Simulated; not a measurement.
How long does PBE0 take for SeOF2?

SeOF2 has 4 atoms, and is taken here as neutral and with spin multiplicity 3, which need not be its ground state. A run at the PBE0-D4/def2-TZVP level (141 basis functions) took 14 s, on 4 threads of an Intel Xeon at 2.5 GHz. Every run below took under a minute.

Neighbour distances: Se–F 1.78 Å, Se–O 1.60 Å. Single points, computed with an electronic-structure code. Settings: def2-TZVP (141 functions); unrestricted; no search from other starts. Hardware for each run: 4 threads of an Intel Xeon at 2.5 GHz.

Method     Energy (hartree)  Wall time  Notes
PBE-D4     −2675.79013       6.0 s      started from an earlier run
r²SCAN-D4  −2676.27034       8.5 s      started from an earlier run
PBE0-D4    −2675.83842       14 s

No ratio to PBE-D4 is drawn for r²SCAN-D4 or PBE0-D4, because of different settings or a start from an earlier run.

The PBE0-D4 run was launched with:
    dft run in.yaml --threads 4 --pin off --events-out ev --progress --plain --max-ram 3916MiB

Times are wall-clock times, each measured once on a host shared with other jobs, which makes it rough. The times of the program are those of a development build of December 2026. Results belong to these settings; their convergence is not shown here.
